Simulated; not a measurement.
# CO at 10 levels of theory: results, times and hardware

CO has 2 atoms, and is taken here with a charge of −1 and with spin multiplicity 4, which need not be its ground state. A run at the CCSDT(Q)/aug-cc-pVTZ level (92 basis functions) took 20 s, on one NVIDIA H100 GPU and 2 threads of an AMD EPYC 7R13 (Zen 3).

Neighbour distances: C–O 1.16 Å. Single points, computed with an electronic-structure code. Settings: aug-cc-pVTZ (92 functions); unrestricted.

| Method | Energy (hartree) | Correlation energy (hartree) | Wall time | Hardware | Notes |
| --- | --- | --- | --- | --- | --- |
| PBE | −113.00700 | – | 2.4 s | 1 × NVIDIA H100 + 2 threads, AMD EPYC 7R13 (Zen 3) |  |
| r²SCAN | −113.07538 | – | 3.3 s | 1 × NVIDIA H100 + 2 threads, AMD EPYC 7R13 (Zen 3) |  |
| HF | −112.54449 | – | 3.3 s | 1 thread, AMD EPYC 7R13 (Zen 3) |  |
| B3LYP | −113.12364 | – | 2.4 s | 1 × NVIDIA H100 + 2 threads, AMD EPYC 7R13 (Zen 3) |  |
| PBE0 | −112.99731 | – | 1.4 s | 1 × NVIDIA H100 + 2 threads, AMD EPYC 7R13 (Zen 3) |  |
| ωB97M-V | −113.08022 | – | 2.4 s | 1 × NVIDIA H100 + 2 threads, AMD EPYC 7R13 (Zen 3) |  |
| B2PLYP | −113.03784 | – | 4.0 s | 1 × NVIDIA H100 + 2 threads, AMD EPYC 7R13 (Zen 3) | 2 frozen orbitals |
| RPA@PBE | −113.07730 | −0.56824 | 7.5 s | 1 × NVIDIA H100 + 2 threads, AMD EPYC 7R13 (Zen 3) | 2 frozen orbitals |
| CCSD(T) | −112.90689 | −0.36240 | 8.0 s | 1 × NVIDIA H100 + 2 threads, AMD EPYC 7R13 (Zen 3) | 2 frozen orbitals |
| CCSDT(Q) | −112.90894 | −0.36444 | 20 s | 1 × NVIDIA H100 + 2 threads, AMD EPYC 7R13 (Zen 3) | 2 frozen orbitals |

No ratio to PBE is drawn for the higher levels, because of searches for a lower state. The highest filled level lies above zero in at least one run, where the extra charge is then held only by the finite basis. CCSDT(Q) lies 2.05 millihartree below CCSD(T). The T1 diagnostic reaches 0.050, so coupled cluster is less dependable here than usual.

The CCSDT(Q) run was launched with `dft run in.yaml --threads 2 --pin off --events-out ev --progress --plain --max-ram 16896MiB --backend cuda --devices 0, --max-vram 18GiB`.

Each time is the wall time of a single run on a shared host, where other jobs can slow it. Other jobs may have used the GPU too. The program was a development build of December 2026, and later builds may differ in speed. Unless noted, its times include a search for a lower state from other starts. The results hold for the settings shown, and need not be converged.
